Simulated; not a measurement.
CH3Al2I: results and run times by method

CH3Al2I (SMILES [I][Al]1[CH2][AlH]1) has 7 atoms, and is taken here as neutral and with spin multiplicity 1. A run at the CCSD(T)/def2-TZVPP level (207 basis functions) took 2.0 min, on 2 threads of an Arm Neoverse V1.

Neighbour distances include: Al–I 2.48 Å, Al–Al 2.43 Å, Al–C 1.96 Å, Al–H 1.59 Å. Single points, run with an electronic-structure code. Settings: core potential. Each run used 2 threads of an Arm Neoverse V1.

Method      Basis                       Energy (hartree)  Correlation energy (hartree)  HOMO–LUMO gap (eV)  Dipole (D)  Wall time  Notes
BLYP-D4     def2-TZVPP (207 functions)  −822.45429        –                             2.16                –           3.1 s
revPBE-D4   def2-TZVPP (207 functions)  −822.45335        –                             2.16                –           3.1 s
B97M-V      def2-TZVPP (207 functions)  −822.38594        –                             2.40                –           15 s
r²SCAN-D4   def2-TZVPP (207 functions)  −822.55279        –                             2.45                1.63        7.5 s      also forces
HSE06-D4    def2-TZVPP (207 functions)  −822.23926        –                             2.98                –           5.5 s
PBE0-D4     def2-TZVPP (207 functions)  −822.25522        –                             3.73                –           4.4 s
r²SCAN0-D4  def2-TZVPP (207 functions)  −822.51409        –                             3.91                –           8.0 s
PBE-QIDH    def2-TZVPP (207 functions)  −821.91115        –                             –                   –           9.0 s      15 frozen orbitals
MP2         def2-QZVPP (369 functions)  −821.16250        −1.00494                      –                   –           28 s       15 frozen orbitals
RPA@PBE     def2-TZVPP (207 functions)  −821.27580        −1.18237                      –                   –           9.0 s      15 frozen orbitals
CCSD(T)     def2-TZVPP (207 functions)  −820.97879        −0.83727                      –                   –           2.0 min    15 frozen orbitals

With matching settings and hardware, PBE-QIDH/def2-TZVPP took about 2.9 times as long as BLYP-D4/def2-TZVPP, RPA@PBE/def2-TZVPP about 2.9 times and CCSD(T)/def2-TZVPP about 38 times. No ratio to BLYP-D4/def2-TZVPP is drawn for r²SCAN-D4/def2-TZVPP or MP2/def2-QZVPP, since the runs differ in settings.

The CCSD(T)/def2-TZVPP run was launched with:
    dft run in.yaml --threads 2 --pin off --events-out ev --progress --plain --max-ram 4352MiB

Times are wall-clock times, each measured once on a shared host, where other jobs can slow it. The times of the program are those of a development build of December 2026. Unless noted, its times include a search for a lower state from other starts. Results belong to these settings; their convergence is not shown here.
